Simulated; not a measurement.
# What HF and r²SCAN cost for C2H8NaOSi

C2H8NaOSi has 13 atoms, and is taken here with a charge of +1 and with spin multiplicity 1. A run at the r²SCAN-D4/def2-SVP level (115 basis functions) took 2.8 s, on 2 threads of an Arm Neoverse V1. Every run below took under ten seconds.

Neighbour distances include: Na–Si 3.33 Å, Si–O 1.67 Å, Na–O 2.16 Å, Na–C 2.72 to 2.76 Å. Single points, run with an electronic-structure code. Each run used 2 threads of an Arm Neoverse V1.

| Method | Basis | Energy (hartree) | Wall time | Notes |
| --- | --- | --- | --- | --- |
| r²SCAN-D4 | def2-SVP (115 functions) | −607.45246 | 2.8 s | no search from other starts |
| HF | STO-3G (41 functions) | −598.70992 | 0.18 s |  |

No ratio is drawn from the two times, since the runs differ in settings.

The r²SCAN-D4/def2-SVP run was launched with `dft run input.yaml --threads 2 --pin off --max-ram 4350MiB --events-out events.jsonl --progress --plain --runs-dir runs`.

Times are wall-clock times, each measured once on a host shared with other jobs, which makes it rough. The times of the program are those of a development build of December 2026. Unless noted, its times include a search for a lower state from other starts. The results hold for the settings shown, and need not be converged.
